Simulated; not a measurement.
# C2H6F2O2Si at 11 levels of theory: results, times and hardware

C2H6F2O2Si (SMILES CO[Si](F)(F)OC) has 13 atoms, and is taken here as neutral and with spin multiplicity 1. A run at the CCSD(T)/def2-SVP level (132 basis functions) took 29 s, on 4 threads of an Arm Neoverse V1. Every run below took under a minute.

Neighbour distances: Si–F 1.58 to 1.59 Å, Si–O 1.60 to 1.61 Å, C–O 1.41 Å, C–H 1.09 Å. Single points, computed with an electronic-structure code. Hardware for each run: 4 threads of an Arm Neoverse V1.

| Method | Basis | Energy (hartree) | Correlation energy (hartree) | HOMO–LUMO gap (eV) | Dipole (D) | Wall time | Notes |
| --- | --- | --- | --- | --- | --- | --- | --- |
| LDA | def2-TZVPP (312 functions) | −715.63085 | – | 7.07 | – | 3.0 s |  |
| revPBE-D4 | def2-TZVPP (312 functions) | −719.68301 | – | 7.33 | – | 3.9 s |  |
| B97M-V | def2-TZVPP (312 functions) | −719.68495 | – | 7.97 | – | 19 s |  |
| r²SCAN-D4 | def2-TZVPP (312 functions) | −719.65068 | – | 8.17 | 2.34 | 9.5 s | also forces |
| BHLYP-D4 | def2-TZVPP (312 functions) | −719.70188 | – | 12.17 | – | 7.0 s |  |
| HSE06-D4 | def2-TZVPP (312 functions) | −719.28417 | – | 9.06 | – | 7.0 s |  |
| PBE0-D4 | def2-TZVPP (312 functions) | −719.31058 | – | 9.84 | – | 6.5 s |  |
| B2PLYP | def2-TZVPP (312 functions) | −719.48763 | – | – | – | 12 s | 11 frozen orbitals |
| MP2 | def2-TZVPP (312 functions) | −718.63166 | −1.42145 | – | – | 7.5 s | 11 frozen orbitals |
| RPA@PBE | def2-TZVPP (312 functions) | −719.33649 | −2.21137 | – | – | 12 s | 11 frozen orbitals |
| CCSD(T) | def2-SVP (132 functions) | −717.71894 | −1.16920 | – | – | 29 s | 11 frozen orbitals |

On like hardware and at like settings, B2PLYP/def2-TZVPP took about 3.8 times as long as LDA/def2-TZVPP, MP2/def2-TZVPP about 2.5 times and RPA@PBE/def2-TZVPP about 4.0 times. No ratio to LDA/def2-TZVPP is drawn for r²SCAN-D4/def2-TZVPP or CCSD(T)/def2-SVP, since the runs differ in settings.

The CCSD(T)/def2-SVP run was launched with `dft run in.yaml --threads 4 --pin off --events-out ev --progress --plain --max-ram 11315MiB`.

Times are wall-clock times, each measured once on a host shared with other jobs, which makes it rough. The times of the program are those of a development build of December 2026. Unless noted, its times include a search for a lower state from other starts. Results belong to these settings; their convergence is not shown here.
